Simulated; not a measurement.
# How long does CCSD(T) take for C2H4NO?

C2H4NO (SMILES CC#N.[OH-]) has 8 atoms, and is taken here with a charge of −1 and with spin multiplicity 1. A run at the CCSD(T)/def2-TZVPPD level (219 basis functions) took 68 s, on 4 threads of an Arm Neoverse V1. Every run below took under five minutes.

Neighbour distances: C–N 1.22 Å, C–C 1.52 Å, O–H 0.97 Å, C–H 1.09 to 1.10 Å. No bond of normal length joins HO and C2H3N, which come within 2.83 Å. Single points, run with an electronic-structure code. Settings: def2-TZVPPD (219 functions). Each run used 4 threads of an Arm Neoverse V1.

| Method | Energy (hartree) | Correlation energy (hartree) | HOMO–LUMO gap (eV) | Wall time | Notes |
| --- | --- | --- | --- | --- | --- |
| PBE-D4 | −208.37952 | – | – | 1.8 s |  |
| r²SCAN-D4 | −208.49456 | – | – | 4.0 s |  |
| B3LYP-D4 | −208.62864 | – | – | 1.9 s |  |
| PBE0-D4 | −208.36402 | – | 2.67 | 1.6 s |  |
| ωB97M-V | −208.52945 | – | – | 5.5 s |  |
| CCSD(T) | −208.21475 | −0.87001 | – | 68 s | 4 frozen orbitals |

On like hardware and at like settings, r²SCAN-D4 took about 2.2 times as long as PBE-D4, ωB97M-V about 3.1 times and CCSD(T) about 38 times. The highest filled level lies above zero in at least one run, where the extra charge is then held only by the finite basis.

The CCSD(T) run was launched with `dft run in.yaml --threads 4 --pin off --events-out ev --progress --plain --max-ram 9574MiB`.

Each time is the wall time of a single run on a shared host, where other jobs can slow it. The program was a development build of December 2026, and later builds may differ in speed. Unless noted, its times include a search for a lower state from other starts. The results hold for the settings shown, and need not be converged.
